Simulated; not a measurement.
Timings for C6H14O: LDA, CCSD(T) and more

C6H14O (SMILES CCCC(O)CC) has 21 atoms, and is taken here as neutral and with spin multiplicity 1. A run at the CCSD(T)/def2-TZVPP level (413 basis functions) finished in 18 s, on one NVIDIA H100 GPU and 2 threads of an AMD EPYC 7R13 (Zen 3).

Neighbour distances: C–O 1.42 Å, C–C 1.52 Å, O–H 0.96 Å, C–H 1.09 to 1.10 Å. Single points, run with an electronic-structure code. Hardware for each run: one NVIDIA H100 GPU and 2 threads of an AMD EPYC 7R13 (Zen 3).

Method     Basis                       Energy (hartree)  Correlation energy (hartree)  HOMO–LUMO gap (eV)  Dipole (D)  Wall time  Notes
LDA        def2-TZVPP (413 functions)  −309.62192        –                             6.21                –           4.4 s
BLYP-D4    def2-TZVPP (413 functions)  −312.28616        –                             6.14                –           2.5 s
B97M-V     def2-TZVPP (413 functions)  −312.40421        –                             6.91                –           7.0 s
r²SCAN-D4  def2-TZVPP (413 functions)  −312.23357        –                             7.23                1.41        6.0 s      also forces
HSE06-D4   def2-TZVPP (413 functions)  −312.03686        –                             7.88                –           6.5 s
LC-ωPBE    def2-TZVPP (413 functions)  −312.23748        –                             13.51               –           12 s
PBE0-D4    def2-TZVPP (413 functions)  −312.05664        –                             8.65                –           4.2 s
B2PLYP     def2-TZVPP (413 functions)  −312.13641        –                             –                   –           3.6 s      7 frozen orbitals
MP2        def2-QZVPP (819 functions)  −311.74479        −1.38378                      –                   –           7.0 s      7 frozen orbitals
RPA@PBE    def2-TZVPP (413 functions)  −312.43037        −2.15165                      –                   –           4.7 s      7 frozen orbitals
CCSD(T)    def2-TZVPP (413 functions)  −311.76697        −1.42059                      –                   –           18 s       7 frozen orbitals

No ratio to LDA/def2-TZVPP is drawn for the higher levels, because of different settings or a GPU on a shared host.

The CCSD(T)/def2-TZVPP run was launched with:
    dft run in.yaml --threads 2 --pin off --events-out ev --progress --plain --max-ram 32768MiB --backend cuda --devices 0, --max-vram 18GiB

Each time is the wall time of a single run on a host shared with other jobs, which makes it rough. Other jobs may have used the GPU too. The times of the program are those of a development build of December 2026. Unless noted, its times include a search for a lower state from other starts. Results belong to these settings; their convergence is not shown here.
